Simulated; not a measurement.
# C3H3CaLi at 2 levels of theory: results, times and hardware

C3H3CaLi has 8 atoms, and is taken here as neutral and with spin multiplicity 1. A run at the r²SCAN-D4/def2-SVP level (90 basis functions) finished in 1.2 s, on 2 threads of an Intel Xeon Platinum 8488C (Sapphire Rapids). Every run below took under ten seconds.

Neighbour distances include: Ca–C 2.31 to 2.61 Å, C–C 1.23 to 1.44 Å, Li–C 1.84 Å, Ca–H 1.81 Å. Single points, run with an electronic-structure code. Each one ran with 2 threads of an Intel Xeon Platinum 8488C (Sapphire Rapids).
- r²SCAN-D4 (def2-SVP, 90 functions; no search from other starts): 1.2 s; energy −800.83729 hartree
- HF (STO-3G, 36 functions): 0.16 s; energy −791.07084 hartree

No ratio is drawn from the two times, since the runs differ in settings.

The r²SCAN-D4/def2-SVP run was launched with `dft run input.yaml --threads 2 --pin off --max-ram 4350MiB --events-out events.jsonl --progress --plain --runs-dir runs`.

Times are wall-clock times, each measured once on a shared host, where other jobs can slow it. The times of the program are those of a development build of December 2026. Unless noted, its times include a search for a lower state from other starts. Results belong to these settings; their convergence is not shown here.
